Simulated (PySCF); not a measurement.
# The cost of calculations on C3HF3N3

C3HF3N3 (SMILES FC(F)(F)c1c[n-]nn1) has 10 atoms, and is taken here with a charge of −1 and with spin multiplicity 1. An NMR calculation at the PBE0/pcSseg-1 level (158 basis functions) finished in 16 s in PySCF, on 1 thread of an Arm Neoverse V1. Every run below took under a minute.

Neighbour distances include: C–F 1.36 Å, N–N 1.30 to 1.32 Å, C–N 1.33 to 1.35 Å, C–C 1.40 to 1.46 Å. NMR calculations, computed with PySCF 2.14.0 (with in-house routines). Settings: pcSseg-1 (158 functions); density fitting. Each run used 1 thread of an Arm Neoverse V1.

| Method | Mean C shielding (ppm) | Mean H shielding (ppm) | HOMO–LUMO gap (eV) | Wall time | Notes |
| --- | --- | --- | --- | --- | --- |
| PBE0 | 49.7 | 24.19 | 7.65 | 16 s | also field gradients |
| WP04 | 34.2 | 24.73 | 6.42 | 16 s |  |

No cost ratio is given, since the runs differ in settings.

Each time is the wall time of a single run on a host shared with other jobs, which makes it rough. Results belong to these settings; their convergence is not shown here.
